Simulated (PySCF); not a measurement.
# C5H9NO3S: results and run times by method

C5H9NO3S (SMILES CC(=O)NC(CS)C(=O)O) has 19 atoms, and is taken here as neutral and with spin multiplicity 1. An NMR calculation at the B3LYP/pcSseg-1 level (222 basis functions) finished in 1.8 min in PySCF, on 1 thread of an Intel Xeon at 2.3 GHz. Every run below took under five minutes.

Neighbour distances include: C–S 1.83 Å, C–O 1.20 to 1.33 Å, C–N 1.36 to 1.44 Å, C–C 1.51 to 1.54 Å. NMR calculations, run with PySCF 2.14.0 (with in-house routines). Settings: pcSseg-1 (222 functions); density fitting. Hardware for each run: 1 thread of an Intel Xeon at 2.3 GHz.

| Method | Mean C shielding (ppm) | Mean H shielding (ppm) | HOMO–LUMO gap (eV) | Wall time |
| --- | --- | --- | --- | --- |
| PBE | 92.6 | 28.00 | 4.28 | 2.3 min |
| B3LYP | 89.7 | 28.23 | 6.33 | 1.8 min |
| PBE0 | 95.8 | 28.09 | 6.86 | 88 s |

No ratio to PBE is drawn for B3LYP or PBE0, because of possibly different loads on the hosts. A busy host probably lengthened the runs of PBE, B3LYP and PBE0.

Each time is the wall time of a single run on a host shared with other jobs, which makes it rough. Results belong to these settings; their convergence is not shown here.
